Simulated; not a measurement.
# The cost of calculations on Sn3Cl8

Sn3Cl8 has 11 atoms, and is taken here with a charge of −1 and with spin multiplicity 2. A run at the B3LYP-D4/def2-SVP level (222 basis functions) took 20 s, on 4 threads of an Arm Neoverse V2, building on an earlier run. Every run below took under a minute.

Neighbour distances: Sn–Sn 2.82 to 2.83 Å, Sn–Cl 2.34 to 2.35 Å. Single points, run with an electronic-structure code. Settings: def2-SVP (222 functions); unrestricted; no search from other starts; core potential. Each run used 4 threads of an Arm Neoverse V2.
- PBE-D4 (started from an earlier run): 11 s; energy −4322.37447 hartree
- B3LYP-D4 (started from an earlier run): 20 s; energy −4324.21365 hartree
- PBE0-D4: 21 s; energy −4322.69988 hartree

No ratio to PBE-D4 is drawn for B3LYP-D4 or PBE0-D4, because of different settings or a start from an earlier run.

The B3LYP-D4 run was launched with `dft run in.yaml --threads 4 --pin off --events-out ev --progress --plain --max-ram 6963MiB`.

Each time is the wall time of a single run on a host shared with other jobs, which makes it rough. The program was a development build of December 2026, and later builds may differ in speed. Results belong to these settings; their convergence is not shown here.
